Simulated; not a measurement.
# What HF and r²SCAN cost for BSiSbH4

BSiSbH4 (SMILES [BH3-][SbH+]=[Si]) has 7 atoms, and is taken here as neutral and with spin multiplicity 1. A run at the r²SCAN-D4/def2-SVP level (78 basis functions) needed 2.0 s, on 1 thread of an Arm Neoverse V2. Every run below took under ten seconds.

Neighbour distances: Si–Sb 2.48 Å, B–Sb 2.45 Å, Sb–H 1.76 Å, B–H 1.18 Å. Single points, run with an electronic-structure code. Each run used 1 thread of an Arm Neoverse V2.
- r²SCAN-D4 (def2-SVP, 78 functions; no search from other starts; core potential): 2.0 s; energy −556.81309 hartree
- HF (STO-3G, 45 functions): 0.44 s; energy −6563.54793 hartree

No ratio is drawn from the two times, since the runs differ in settings.

The r²SCAN-D4/def2-SVP run was launched with `dft run input.yaml --threads 1 --pin off --max-ram 2610MiB --events-out events.jsonl --progress --plain --runs-dir runs`.

Times are wall-clock times, each measured once on a host shared with other jobs, which makes it rough. The program was a development build of December 2026, and later builds may differ in speed. Unless noted, its times include a search for a lower state from other starts. Results belong to these settings; their convergence is not shown here.
